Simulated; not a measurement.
CH2Cl2Si2 at 2 levels of theory: results, times and hardware

CH2Cl2Si2 (SMILES C=[Si]=[Si](Cl)Cl) has 7 atoms, and is taken here as neutral and with spin multiplicity 1. A run at the r²SCAN-D4/def2-SVP level (96 basis functions) needed 4.2 s, on 1 thread of an Arm Neoverse V2. Every run below took under ten seconds.

Neighbour distances: Si–Cl 2.12 to 2.21 Å, Si–Si 2.28 Å, Si–C 1.76 Å, C–H 1.08 Å. Single points, run with an electronic-structure code. Each run used 1 thread of an Arm Neoverse V2.

Method     Basis                    Energy (hartree)  HOMO–LUMO gap (eV)  Wall time  Notes
r²SCAN-D4  def2-SVP (96 functions)  −1538.02589       1.27                4.2 s      no search from other starts
HF         STO-3G (43 functions)    −1518.88087       –                   0.46 s

No ratio is drawn from the two times, since the runs differ in settings.

The r²SCAN-D4/def2-SVP run was launched with:
    dft run input.yaml --threads 1 --pin off --max-ram 2610MiB --events-out events.jsonl --progress --plain --runs-dir runs

Each time is the wall time of a single run on a shared host, where other jobs can slow it. The program was a development build of December 2026, and later builds may differ in speed. Unless noted, its times include a search for a lower state from other starts. Results belong to these settings; their convergence is not shown here.
